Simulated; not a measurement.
# The cost of calculations on C4H8B2Si

C4H8B2Si (SMILES B[Si]1(B)C=CC=C1) has 15 atoms, and is taken here as neutral and with spin multiplicity 1. A run at the r²SCAN-D4/def2-SVP level (142 basis functions) took 1.7 s, on 2 threads of an Intel Xeon 6975P-C (Granite Rapids).

Neighbour distances include: Si–C 1.90 Å, B–Si 1.96 Å, C–C 1.34 to 1.45 Å, C–H 1.08 Å. Single points, run with an electronic-structure code. Each run used 2 threads of an Intel Xeon 6975P-C (Granite Rapids).
- r²SCAN-D4 (def2-SVP, 142 functions; no search from other starts): 1.7 s; energy −495.90673 hartree, HOMO–LUMO gap 2.02 eV
- HF (STO-3G, 47 functions): 0.22 s; energy −488.53462 hartree

No ratio is drawn from the two times, since the runs differ in settings.

The r²SCAN-D4/def2-SVP run was launched with `dft run input.yaml --threads 2 --pin off --max-ram 5220MiB --events-out events.jsonl --progress --plain --runs-dir runs`.

Times are wall-clock times, each measured once on a host shared with other jobs, which makes it rough. The program was a development build of December 2026, and later builds may differ in speed. Unless noted, its times include a search for a lower state from other starts. Results belong to these settings; their convergence is not shown here.
